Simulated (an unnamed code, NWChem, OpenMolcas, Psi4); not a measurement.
# The cost of calculations on C3H7F

C3H7F has 11 atoms, and is taken here with a charge of +1 and with spin multiplicity 2. A run at the CCSD(T)/cc-pVDZ level (91 basis functions) needed 3.7 min in the unnamed code, on 1 thread of an Arm Neoverse V1.

Neighbour distances: C–F 1.40 Å, C–C 1.51 Å, C–H 1.09 to 1.10 Å. Single points, computed with the unnamed code. Settings: cc-pVDZ (91 functions); unrestricted. Each one ran with 1 thread of an Arm Neoverse V1.

| Method | Energy (hartree) | Correlation energy (hartree) | Wall time | Notes |
| --- | --- | --- | --- | --- |
| PBE | −217.71243 | – | 26 s |  |
| revPBE | −217.91013 | – | 27 s |  |
| r²SCAN | −217.85672 | – | 60 s |  |
| HF | −216.70577 | – | 26 s |  |
| B3LYP | −217.96659 | – | 34 s |  |
| HSE06 | −217.71232 | – | 33 s |  |
| ωB97M-V | −217.85307 | – | 4.4 min |  |
| PBE-QIDH | −217.62650 | – | 95 s | 4 frozen orbitals |
| MP2 | −217.28731 | −0.58154 | 35 s | 4 frozen orbitals |
| RPA@PBE | −217.68115 | −1.02263 | 54 s | 4 frozen orbitals |
| CCSD(T) | −217.38070 | −0.67493 | 3.7 min | 4 frozen orbitals |

No ratio to PBE is drawn for the higher levels, because of different settings or searches for a lower state. MP2 gives 86 % of the correlation energy of CCSD(T). The T1 diagnostic reaches 0.070, so coupled cluster is less dependable here than usual.

The geometry is the same as above. Single points, run with Psi4 1.11. Settings: cc-pVDZ (91 functions); unrestricted.

| Method | Energy (hartree) | Correlation energy (hartree) | Hardware | Notes |
| --- | --- | --- | --- | --- |
| PBE | −217.71243 | – | 1 thread, AMD EPYC 9R45 (Zen 5) |  |
| r²SCAN | −217.85672 | – | 1 thread, Intel Xeon 6975P-C (Granite Rapids) | also forces |
| HF | −216.69914 | – | 1 thread, Intel Xeon Platinum 8259CL (Cascade Lake) | also forces |
| PBE0 | −217.72318 | – | 1 thread, Intel Xeon 6975P-C (Granite Rapids) | also forces |
| DSD-PBEP86 | −217.52064 | – | 1 thread, AMD EPYC 7R43 (Zen 3) | 4 frozen orbitals; density fitting for correlation |
| MP2 | −217.31857 | −0.61943 | 1 thread, Intel Xeon Platinum 8259CL (Cascade Lake) | 4 frozen orbitals |
| MP3 | −217.34938 | −0.65025 | 1 thread, AMD EPYC 7R43 (Zen 3) | 4 frozen orbitals |
| CCSD | −217.36153 | −0.66239 | 1 thread, Intel Xeon Platinum 8259CL (Cascade Lake) | 4 frozen orbitals |

MP2 gives 94 % of the correlation energy of CCSD.

The geometry is the same as above. Single points, computed with OpenMolcas 26.06. Settings: cc-pVDZ (91 functions); unrestricted. Each one ran with 1 thread of an Arm Neoverse V1.

| Method | Energy (hartree) |
| --- | --- |
| PBE | −217.71243 |
| r²SCAN | −217.85671 |
| HF | −216.69914 |
| PBE0 | −217.72318 |

At the same numerical settings on the same kind of machine, PBE0 took about as long as PBE. No ratio to PBE is drawn for r²SCAN, because of possibly different loads on the hosts.

The geometry is the same as above. Single points, computed with NWChem 7.3.0. Settings: cc-pVDZ (91 functions); unrestricted.

| Method | Energy (hartree) | Hardware | Notes |
| --- | --- | --- | --- |
| TPSS | −218.00718 | 1 thread, Intel Xeon 6975P-C (Granite Rapids) |  |
| CAM-B3LYP | −217.85753 | 1 thread, AMD EPYC 7R13 (Zen 3) |  |
| B2PLYP | −217.74053 | 1 thread, AMD EPYC 7R13 (Zen 3) | 4 frozen orbitals |

The CCSD(T) run was launched with `dft run molecule.yaml --threads 1 --pin off --max-ram 3480MiB --events-out events.jsonl --progress --plain --runs-dir runs`.

Times are wall-clock times, each measured once on a shared host, where other jobs can slow it. The unnamed code was a development build of December 2026, and later builds may differ in speed. Unless noted, its times include a search for a lower state from other starts. The results hold for the settings shown, and need not be converged.
